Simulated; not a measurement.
# The cost of calculations on C4H4BClF2

C4H4BClF2 (SMILES C#CC(CCl)B(F)F) has 12 atoms, and is taken here as neutral and with spin multiplicity 1. A run at the r²SCAN-D4/def2-SVP level (136 basis functions) needed 1.4 s, on 4 threads of an Arm Neoverse V2.

Neighbour distances include: C–Cl 1.79 Å, B–F 1.31 Å, C–C 1.20 to 1.53 Å, B–C 1.60 Å. Single points, run with an electronic-structure code. Hardware for each run: 4 threads of an Arm Neoverse V2.

| Method | Basis | Energy (hartree) | Wall time | Notes |
| --- | --- | --- | --- | --- |
| r²SCAN-D4 | def2-SVP (136 functions) | −838.96908 | 1.4 s | no search from other starts |
| HF | STO-3G (48 functions) | −827.02521 | 0.16 s |  |

No ratio is drawn from the two times, since the runs differ in settings.

The r²SCAN-D4/def2-SVP run was launched with `dft run input.yaml --threads 4 --pin off --max-ram 7830MiB --events-out events.jsonl --progress --plain --runs-dir runs`.

Times are wall-clock times, each measured once on a host shared with other jobs, which makes it rough. The times of the program are those of a development build of December 2026. Unless noted, its times include a search for a lower state from other starts. The results hold for the settings shown, and need not be converged.
